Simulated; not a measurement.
Timings for C2H2AlS: PBE, CCSD(T) and more

C2H2AlS has 6 atoms, and is taken here with a charge of −1 and with spin multiplicity 1. A run at the CCSD(T)/def2-TZVPPD level (207 basis functions) needed 20 s, on 2 threads of an Intel Xeon 6975P-C (Granite Rapids). Every run below took under a minute.

Neighbour distances include: Al–S 2.24 Å, Al–C 1.83 Å, C–C 1.25 Å, S–H 1.34 Å. Single points, run with an electronic-structure code. Settings: def2-TZVPPD (207 functions). Hardware for each run: 2 threads of an Intel Xeon 6975P-C (Granite Rapids).

Method     Energy (hartree)  Correlation energy (hartree)  HOMO–LUMO gap (eV)  Wall time  Notes
PBE-D4     −717.67735        –                             –                   1.5 s
r²SCAN-D4  −717.98339        –                             –                   2.4 s
B3LYP-D4   −718.13901        –                             –                   1.9 s
PBE0-D4    −717.73288        –                             4.77                1.9 s
ωB97M-V    −718.02129        –                             –                   4.8 s
CCSD(T)    −717.00712        −0.61960                      –                   20 s       12 frozen orbitals

With matching settings and hardware, r²SCAN-D4 took about 1.6 times as long as PBE-D4, ωB97M-V about 3.2 times and CCSD(T) about 13 times.

The CCSD(T) run was launched with:
    dft run in.yaml --threads 2 --pin off --events-out ev --progress --plain --max-ram 4352MiB

Each time is the wall time of a single run on a shared host, where other jobs can slow it. The program was a development build of December 2026, and later builds may differ in speed. Unless noted, its times include a search for a lower state from other starts. Results belong to these settings; their convergence is not shown here.
